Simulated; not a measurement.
# C2H8Cl2HfN2 at 8 levels of theory: results, times and hardware

C2H8Cl2HfN2 has 15 atoms, and is taken here with a charge of +1 and with spin multiplicity 2. A run at the CCSD(T)/def2-TZVPP level (376 basis functions) finished in 8.3 min, on one NVIDIA H100 GPU and 2 threads of an AMD EPYC 7R13 (Zen 3). Every run below took under ten minutes.

Neighbour distances include: Hf–Cl 2.37 Å, Hf–N 2.01 Å, Hf–C 3.13 to 3.14 Å, C–N 1.45 Å. Single points, computed with an electronic-structure code. Settings: unrestricted; core potential. Hardware for each run: one NVIDIA H100 GPU and 2 threads of an AMD EPYC 7R13 (Zen 3).

| Method | Basis | Energy (hartree) | Correlation energy (hartree) | Wall time | Notes |
| --- | --- | --- | --- | --- | --- |
| PBE-D4 | def2-TZVPP (376 functions) | −1158.40280 | – | 6.5 s |  |
| r²SCAN-D4 | def2-TZVPP (376 functions) | −1158.84696 | – | 12 s |  |
| B3LYP-D4 | def2-TZVPP (376 functions) | −1159.05559 | – | 9.0 s |  |
| PBE0-D4 | def2-TZVPP (376 functions) | −1158.44802 | – | 7.0 s |  |
| ωB97M-V | def2-TZVPP (376 functions) | −1158.75080 | – | 32 s |  |
| B2PLYP | def2-TZVPP (376 functions) | −1158.44626 | – | 32 s | 14 frozen orbitals |
| MP2 | def2-QZVPP (689 functions) | −1157.42535 | −1.55941 | 27 s | 14 frozen orbitals |
| CCSD(T) | def2-TZVPP (376 functions) | −1157.39095 | −1.56002 | 8.3 min | 14 frozen orbitals |

No ratio to PBE-D4/def2-TZVPP is drawn for the higher levels, because of different settings or searches for a lower state.

The CCSD(T)/def2-TZVPP run was launched with `dft run in.yaml --threads 2 --pin off --events-out ev --progress --plain --max-ram 22528MiB --backend cuda --devices 0, --max-vram 18GiB`.

Each time is the wall time of a single run on a host shared with other jobs, which makes it rough. Other jobs may have used the GPU too. The times of the program are those of a development build of December 2026. Unless noted, its times include a search for a lower state from other starts. Results belong to these settings; their convergence is not shown here.
